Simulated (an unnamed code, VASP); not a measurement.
# LuSeF at 2 levels of theory: results, times and hardware

The system is a crystal of composition LuSeF. A relaxation of cell and atoms at the r²SCAN+rVV10 level (6 atoms, 6×6×6 k mesh) needed 4.6 min in the unnamed code, on 2 threads of an Intel Xeon at 2.5 GHz (Skylake/Cascade Lake).

Starting cell: 6 atoms, space group R-3m, edges of 7.247 Å, angles of 36.8°, 20.44 Å³ per atom. Relaxation of cell and atoms, run with the unnamed code. Further output: fields on a grid. Settings: plane waves to 500 eV with PAW; a 6×6×6 k mesh; no spin polarisation. r²SCAN+rVV10 took 4.6 min on 2 threads of an Intel Xeon at 2.5 GHz (Skylake/Cascade Lake). Result: relaxed volume 20.56 Å³/atom, gap 3.29 eV.

The cell is the same as at the start above. Single point with forces, stress and fields on a grid, run with VASP 6.6.1. Settings: plane waves to 600 eV with PAW (F, Lu, Se); a 6×6×6 k mesh; no spin polarisation; PBEsol. Result: gap 2.88 eV, pressure 0.4 GPa, largest force 0.136 eV/Å.

The r²SCAN+rVV10 run was launched with `dft run input.yaml --threads 2 --pin off --max-ram 2211MiB --backend cpu --events-out ev --progress --plain --runs-dir out`.

Times are wall-clock times, each measured once on a shared host, where other jobs can slow it. The times of the unnamed code are those of a development build of December 2026. Gaps are read on the k mesh, which can miss the band edges. Results belong to these settings; their convergence is not shown here.
